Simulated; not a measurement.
# The cost of calculations on C3H9O3Yb

C3H9O3Yb has 16 atoms, and is taken here with a charge of −1 and with spin multiplicity 1. A run at the B3LYP-D4/def2-TZVP level (336 basis functions) took 14 s, on 4 threads of an Arm Neoverse V1, building on an earlier run. Every run below took under a minute.

Neighbour distances: Yb–O 2.03 Å, C–O 1.38 Å, C–H 1.12 Å. Single points, computed with an electronic-structure code. Settings: def2-TZVP (336 functions); no search from other starts; core potential. Each one ran with 4 threads of an Arm Neoverse V1.
- PBE-D4 (started from an earlier run): 8.5 s; energy −1504.94383 hartree, HOMO–LUMO gap 0.29 eV
- B3LYP-D4 (started from an earlier run): 14 s; energy −1505.10458 hartree, HOMO–LUMO gap 1.97 eV
- PBE0-D4: 14 s; energy −1504.54929 hartree, HOMO–LUMO gap 2.32 eV

No ratio to PBE-D4 is drawn for B3LYP-D4 or PBE0-D4, because of different settings or a start from an earlier run. The highest filled level lies above zero in at least one run, where the extra charge is then held only by the finite basis.

The B3LYP-D4 run was launched with `dft run in.yaml --threads 4 --pin off --events-out ev --progress --plain --max-ram 6963MiB`.

Each time is the wall time of a single run on a host shared with other jobs, which makes it rough. The times of the program are those of a development build of December 2026. Results belong to these settings; their convergence is not shown here.
